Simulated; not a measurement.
# Mg5ZrN2: results and run times by method

The system is a crystal of composition Mg5ZrN2. A run at the r²SCAN level (8 atoms, 12×12×2 k mesh) took 42 s, on 1 thread of an Arm Neoverse V2. Every run below took under a minute.

Cell: 8 atoms, space group P-6m2, edges of 3.193, 3.193 and 15.538 Å, angles of 90°, 90° and 120°, 17.15 Å³ per atom. Single points with forces and stress, computed with an electronic-structure code. Settings: no spin polarisation. Hardware for each run: 1 thread of an Arm Neoverse V2.
- PBE (plane waves to 420 eV with PAW; 6×6×2 mesh): 8.1 s; no gap, pressure 0.0 GPa, largest force 0.052 eV/Å
- r²SCAN (plane waves to 500 eV with PAW; 12×12×2 mesh): 42 s; no gap, pressure −1.2 GPa, largest force 0.094 eV/Å

No cost ratio is given, since the runs differ in settings.

The r²SCAN run was launched with `dft run input.yaml --threads 1 --pin off --max-ram 2560MiB --backend cpu --events-out ev --progress --plain --runs-dir out`.

Each time is the wall time of a single run on a host shared with other jobs, which makes it rough. The program was a development build of December 2026, and later builds may differ in speed. Results belong to these settings; their convergence is not shown here.
